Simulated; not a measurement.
How long does PBE0 take for C22H61O20Sn12?

C22H61O20Sn12 has 115 atoms, and is taken here with a charge of +3 and with spin multiplicity 1. A run at the PBE0-D4/def2-SVP level (1205 basis functions) took 25 s, on one NVIDIA H100 GPU and 11 threads of an AMD EPYC 7R13 (Zen 3), building on an earlier run.

Neighbour distances include: Sn–Sn 3.15 to 3.43 Å, Sn–O 2.04 to 2.25 Å, Sn–C 2.15 Å, C–C 1.52 Å. Single points, computed with an electronic-structure code. Settings: def2-SVP (1205 functions); no search from other starts; density fitting; core potential; started from an earlier run. Each run used one NVIDIA H100 GPU and 11 threads of an AMD EPYC 7R13 (Zen 3).

Method     Energy (hartree)  HOMO–LUMO gap (eV)  Wall time  Notes
PBE-D4     −4946.87906       2.77                11 s       also forces
r²SCAN-D4  −4949.31927       3.13                9.0 s
PBE0-D4    −4947.10152       4.70                25 s       also forces

No ratio to PBE-D4 is drawn for r²SCAN-D4 or PBE0-D4, because of different settings or a start from an earlier run.

The PBE0-D4 run was launched with:
    dft run in.yaml --threads 11 --pin off --events-out ev --progress --plain --max-ram 174080MiB --backend cuda --devices 0, --max-vram 75GiB

Times are wall-clock times, each measured once on a shared host, where other jobs can slow it. The times of the program are those of a development build of December 2026. Results belong to these settings; their convergence is not shown here.
